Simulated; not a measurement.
# GaH4: results and run times by method

GaH4 has 5 atoms, and is taken here with a charge of +1 and with spin multiplicity 1. A run at the CCSD(T)/def2-QZVPP level (209 basis functions) took 18 s, on 1 thread of an Arm Neoverse V1. Every run below took under a minute.

Neighbour distances: Ga–H 1.53 Å, H–H 0.77 Å. No bond of normal length joins GaH2 and H2, which come within 2.20 Å. The geometry need not be a minimum. Single points, run with an electronic-structure code.

| Method | Basis | Energy (hartree) | Correlation energy (hartree) | HOMO–LUMO gap (eV) | Wall time | Hardware | Notes |
| --- | --- | --- | --- | --- | --- | --- | --- |
| PBE | cc-pVDZ (47 functions) | −1926.56920 | – | 6.01 | 0.69 s | 1 thread, Arm Neoverse V1 |  |
| r²SCAN | cc-pVDZ (47 functions) | −1926.85542 | – | – | 2.2 s | 1 thread, Arm Neoverse V1 |  |
| HF | cc-pVDZ (47 functions) | −1925.22028 | – | 14.18 | 0.57 s | 1 thread, Arm Neoverse V1 | also forces |
| B3LYP | cc-pVDZ (47 functions) | −1926.93209 | – | – | 0.97 s | 1 thread, Arm Neoverse V1 |  |
| PBE0 | cc-pVDZ (47 functions) | −1926.61512 | – | 8.15 | 0.96 s | 1 thread, Arm Neoverse V1 |  |
| ωB97M-V | cc-pVDZ (47 functions) | −1926.74982 | – | 12.16 | 3.7 s | 1 thread, Arm Neoverse V1 |  |
| B2PLYP | cc-pVDZ (47 functions) | −1926.44992 | – | – | 1.3 s | 1 thread, Arm Neoverse V1 | 14 frozen orbitals |
| MP2 | aug-cc-pVDZ (72 functions) | −1925.30220 | −0.08076 | – | 0.81 s | 1 thread, Arm Neoverse V2 | 14 frozen orbitals |
| RPA@PBE | cc-pVDZ (47 functions) | −1925.38650 | −0.18910 | – | 1.1 s | 1 thread, Arm Neoverse V1 | 14 frozen orbitals |
| SC-NEVPT2(2,2) | cc-pVDZ (47 functions) | −1925.29992 | – | – | 2.7 s | 1 thread, Arm Neoverse V1 | frozen core |
| CCSD(T) | cc-pVDZ (47 functions) | −1925.32389 | −0.10360 | – | 0.51 s | 1 thread, Arm Neoverse V1 | 14 frozen orbitals |
| CCSD(T) | def2-QZVPP (209 functions) | −1925.42185 | −0.12186 | – | 18 s | 1 thread, Arm Neoverse V1 | 14 frozen orbitals |
| BCCD(T) | cc-pVDZ (47 functions) | −1925.32390 | −0.10362 | – | 0.60 s | 1 thread, Arm Neoverse V1 | 14 frozen orbitals |
| CCSDT | cc-pVDZ (47 functions) | −1925.32419 | −0.10390 | – | 1.1 s | 1 thread, Arm Neoverse V2 | 14 frozen orbitals |
| CCSDT(Q) | cc-pVDZ (47 functions) | −1925.32421 | −0.10393 | – | 1.8 s | 1 thread, Arm Neoverse V1 | 14 frozen orbitals |
| CCSDTQ | cc-pVDZ (47 functions) | −1925.32422 | −0.10394 | – | 13 s | 1 thread, Arm Neoverse V2 | 14 frozen orbitals |
| full CI | cc-pVDZ (47 functions) | −1925.32422 | – | – | 28 s | 1 thread, Arm Neoverse V1 | 14 frozen orbitals |
| full CI | aug-cc-pVDZ (72 functions) | −1925.32865 | – | – | 21 s | 1 × NVIDIA H100 + 2 threads, AMD EPYC 7R13 (Zen 3) | 14 frozen orbitals |

On like hardware and at like settings, SC-NEVPT2(2,2)/cc-pVDZ took about 1.2 times as long as r²SCAN/cc-pVDZ, CCSDT(Q)/cc-pVDZ about 0.83 times and full CI/cc-pVDZ about 12 times. A ratio under one can come from fewer iterations or a quieter host. No ratio to r²SCAN/cc-pVDZ is drawn for some of the others, because of different hardware or settings or a very short run. CCSDTQ/cc-pVDZ lies 0.33 millihartree below CCSD(T)/cc-pVDZ.

The CCSD(T)/def2-QZVPP run was launched with `dft run in.yaml --threads 1 --pin off --events-out ev --progress --plain --max-ram 2393MiB`.

Each time is the wall time of a single run on a host shared with other jobs, which makes it rough. Other jobs may have used the GPU too. The times of the program are those of a development build of December 2026. Unless noted, its times include a search for a lower state from other starts. Results belong to these settings; their convergence is not shown here.
